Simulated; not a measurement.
# Si2PH6: results and run times by method

Si2PH6 (SMILES [SiH][PH2+][SiH3]) has 9 atoms, and is taken here with a charge of +1 and with spin multiplicity 1. A run at the r²SCAN-D4/def2-SVP level (84 basis functions) finished in 3.9 s, on 1 thread of an Intel Xeon at 2.5 GHz (Skylake/Cascade Lake).

Neighbour distances: Si–P 2.32 to 2.35 Å, P–H 1.38 Å, Si–H 1.46 to 1.49 Å. Single points, run with an electronic-structure code. Each run used 1 thread of an Intel Xeon at 2.5 GHz (Skylake/Cascade Lake).
- r²SCAN-D4 (def2-SVP, 84 functions; no search from other starts): 3.9 s; energy −923.23480 hartree, HOMO–LUMO gap 2.39 eV
- HF (STO-3G, 33 functions): 0.49 s; energy −911.43075 hartree

No cost ratio is given, since the runs differ in settings.

The r²SCAN-D4/def2-SVP run was launched with `dft run input.yaml --threads 1 --pin off --max-ram 2610MiB --events-out events.jsonl --progress --plain --runs-dir runs`.

Each time is the wall time of a single run on a shared host, where other jobs can slow it. The program was a development build of December 2026, and later builds may differ in speed. Unless noted, its times include a search for a lower state from other starts. Results belong to these settings; their convergence is not shown here.
